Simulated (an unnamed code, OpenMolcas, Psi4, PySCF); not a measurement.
What PBE and CCSD(T) cost for SiHOCl2F

SiHOCl2F (SMILES O[Si](F)(Cl)Cl) has 6 atoms, and is taken here as neutral and with spin multiplicity 1. A run at the CCSD(T)/def2-SVP level (87 basis functions) needed 8.4 s in the unnamed code, on 1 thread of an AMD EPYC 9R45 (Zen 5).

Neighbour distances: Si–Cl 2.01 to 2.03 Å, Si–F 1.58 Å, Si–O 1.61 Å, O–H 0.96 Å. Single points, run with the unnamed code. Settings: def2-SVP (87 functions). Each run used 1 thread of an AMD EPYC 9R45 (Zen 5).

Method   Energy (hartree)  Correlation energy (hartree)  HOMO–LUMO gap (eV)  Wall time  Notes
PBE      −1384.55178       –                             7.54                2.5 s
SVWN5    −1379.97741       –                             7.45                1.7 s
r²SCAN   −1385.09940       –                             8.54                6.0 s
HF       −1382.51479       –                             17.06               1.2 s
B3LYP    −1385.29319       –                             9.40                3.6 s
HSE06    −1384.63068       –                             9.31                3.9 s
ωB97M-V  −1385.15942       –                             14.16               31 s
B2PLYP   −1384.69970       –                             –                   5.4 s      17 frozen orbitals
MP2      −1383.23628       −0.72149                      –                   1.4 s      17 frozen orbitals
RPA@PBE  −1383.56467       −1.09466                      –                   4.5 s      17 frozen orbitals
CCSD(T)  −1383.28143       −0.76664                      –                   8.4 s      17 frozen orbitals

At the same numerical settings on the same kind of machine, B2PLYP took about 2.2 times as long as PBE, MP2 about 0.57 times and RPA@PBE about 1.8 times. A ratio under one can come from fewer iterations or a quieter host. No ratio to PBE is drawn for CCSD(T), since the runs differ in settings. MP2 gives 94 % of the correlation energy of CCSD(T).

The geometry is the same as above. Single points, computed with Psi4 1.11. Settings: def2-SVP (87 functions).

Method        Energy (hartree)  Correlation energy (hartree)  HOMO–LUMO gap (eV)  Dipole (D)  Hardware                                       Notes
PBE           −1384.55178       –                             7.54                1.85        1 thread, AMD EPYC 7R43 (Zen 3)                also forces
r²SCAN        −1385.09920       –                             8.54                1.94        1 thread, AMD EPYC 7R43 (Zen 3)                also forces
HF            −1382.51479       –                             17.06               2.02        1 thread, AMD EPYC 7R43 (Zen 3)
B3LYP-D3(BJ)  −1385.30452       –                             9.40                1.87        1 thread, AMD EPYC 7R43 (Zen 3)                density fitting
B2PLYP        −1384.69978       –                             –                   –           1 thread, Intel Xeon 6975P-C (Granite Rapids)  17 frozen orbitals; density fitting for correlation
MP2           −1383.23628       −0.72149                      –                   –           1 thread, AMD EPYC 7R43 (Zen 3)                17 frozen orbitals
MP3           −1383.26041       −0.74562                      –                   –           1 thread, Intel Xeon 6975P-C (Granite Rapids)  17 frozen orbitals
CCSD          −1383.26704       −0.75225                      –                   –           1 thread, AMD EPYC 7R43 (Zen 3)                17 frozen orbitals

MP2 gives 96 % of the correlation energy of CCSD.

The geometry is the same as above. Single points, computed with PySCF 2.14.0.

Method   Basis                         Energy (hartree)  Correlation energy (hartree)  HOMO–LUMO gap (eV)  Dipole (D)  Hardware                   Notes
PBE      def2-SVP (87 functions)       −1384.55178       –                             7.54                1.85        1 thread, Arm Neoverse V2
r²SCAN   def2-SVP (87 functions)       −1385.09938       –                             8.54                1.94        1 thread, Arm Neoverse V2
PBE0     def2-SVP (87 functions)       −1384.65929       –                             10.10               1.92        1 thread, Arm Neoverse V2
B2PLYP   def2-SVP (87 functions)       −1384.69970       –                             –                   –           1 thread, Arm Neoverse V2  17 frozen orbitals
MP2      ccECP-cc-pVDZ (70 functions)  −74.44907         −0.70385                      –                   –           1 thread, Arm Neoverse V1  core potential
CCSD(T)  def2-SVP (87 functions)       −1383.28143       −0.76664                      –                   –           1 thread, Arm Neoverse V2  17 frozen orbitals

The geometry is the same as above. Single points, run with OpenMolcas 26.06. Settings: def2-SVP (87 functions). Hardware for each run: 1 thread of an Intel Xeon 6975P-C (Granite Rapids).

Method   Energy (hartree)  Correlation energy (hartree)  HOMO–LUMO gap (eV)  Dipole (D)  Notes
PBE      −1384.55178       –                             7.54                1.85        also forces
r²SCAN   −1385.09937       –                             8.54                1.94        also forces
HF       −1382.51479       –                             17.06               2.02        also forces
B3LYP    −1385.29319       –                             9.40                1.87        also forces
B2PLYP   −1384.69970       –                             –                   –           17 frozen orbitals
MP2      −1383.23628       −0.72149                      –                   –           17 frozen orbitals
CCSD(T)  −1383.28143       −0.76664                      –                   –           17 frozen orbitals

MP2 gives 94 % of the correlation energy of CCSD(T).

The CCSD(T)/def2-SVP (unnamed code) run was launched with:
    dft run in.yaml --threads 1 --pin off --max-ram 3480MiB --events-out events.jsonl --progress --plain --runs-dir runs

Times are wall-clock times, each measured once on a host shared with other jobs, which makes it rough. The unnamed code was a development build of December 2026, and later builds may differ in speed. Unless noted, its times include a search for a lower state from other starts. Results belong to these settings; their convergence is not shown here.
